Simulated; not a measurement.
# How long does r²SCAN take for AlSiNH7?

AlSiNH7 has 10 atoms, and is taken here with a charge of +1 and with spin multiplicity 1. A run at the r²SCAN-D4/def2-SVP level (85 basis functions) finished in 1.2 s, on 2 threads of an Arm Neoverse V2. Every run below took under ten seconds.

Neighbour distances include: Si–N 1.68 Å, Al–N 1.92 Å, Si–H 1.45 Å, Al–H 1.52 Å. No bond of normal length joins AlSiNH5, H and H, which come within 0.83 Å. Single points, computed with an electronic-structure code. Each one ran with 2 threads of an Arm Neoverse V2.

| Method | Basis | Energy (hartree) | Wall time | Notes |
| --- | --- | --- | --- | --- |
| r²SCAN-D4 | def2-SVP (85 functions) | −590.28081 | 1.2 s | no search from other starts |
| HF | STO-3G (30 functions) | −582.23297 | 0.08 s |  |

No cost ratio is given, since the runs differ in settings.

The r²SCAN-D4/def2-SVP run was launched with `dft run input.yaml --threads 2 --pin off --max-ram 4350MiB --events-out events.jsonl --progress --plain --runs-dir runs`.

Each time is the wall time of a single run on a shared host, where other jobs can slow it. The times of the program are those of a development build of December 2026. Unless noted, its times include a search for a lower state from other starts. Results belong to these settings; their convergence is not shown here.
